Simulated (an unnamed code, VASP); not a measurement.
The cost of calculations on V4

The system is a slab of composition V4. A run at the r²SCAN level (4 atoms, 17×17×1 k mesh) needed 46 s in the unnamed code, on 1 thread of an Intel Xeon 6975P-C (Granite Rapids).

Starting cell: 4 atoms, edges of 2.596, 2.596 and 22.360 Å, angles of 90°, 90° and 109.5°. Relaxation of the atoms, run with VASP 6.6.1. Settings: plane waves to 450 eV with PAW (V_sv); a 15×15×1 k mesh; no spin polarisation; PBE with 1 MPI rank on an Intel Xeon. Result: no gap.

Another structure of this composition: 4 atoms, edges of 2.583, 2.583 and 22.326 Å, angles of 90°, 90° and 109.5°. Single point with forces and stress, computed with the unnamed code. Settings: plane waves to 500 eV with PAW; a 17×17×1 k mesh; no spin polarisation. r²SCAN took 46 s on 1 thread of an Intel Xeon 6975P-C (Granite Rapids). Result: no gap, largest force 0.007 eV/Å.

The r²SCAN run was launched with:
    dft run input.yaml --threads 1 --pin off --max-ram 3584MiB --backend cpu --events-out ev --progress --plain --runs-dir out

Times are wall-clock times, each measured once on a host shared with other jobs, which makes it rough. The times of the unnamed code are those of a development build of December 2026. The results hold for the settings shown, and need not be converged.
